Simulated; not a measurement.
# The cost of calculations on C2H6B4

C2H6B4 has 12 atoms, and is taken here with a charge of +1 and with spin multiplicity 2. A run at the PBE0-D4/def2-TZVP level (222 basis functions) finished in 4.0 s, on 4 threads of an Arm Neoverse V2. Every run below took under a minute.

Neighbour distances: B–C 1.63 Å, B–B 1.72 Å, C–H 1.10 Å, B–H 1.20 Å. Single points, computed with an electronic-structure code. Settings: def2-TZVP (222 functions); unrestricted; no search from other starts. Each run used 4 threads of an Arm Neoverse V2.
- PBE-D4 (started from an earlier run): 2.8 s; energy −178.67477 hartree
- PBE0-D4: 4.0 s; energy −178.71612 hartree
- ωB97M-V (started from an earlier run): 11 s; energy −178.84616 hartree

No ratio to PBE-D4 is drawn for PBE0-D4 or ωB97M-V, because of different settings or a start from an earlier run.

The PBE0-D4 run was launched with `dft run in.yaml --threads 4 --pin off --events-out ev --progress --plain --max-ram 8704MiB`.

Times are wall-clock times, each measured once on a shared host, where other jobs can slow it. The program was a development build of December 2026, and later builds may differ in speed. Results belong to these settings; their convergence is not shown here.
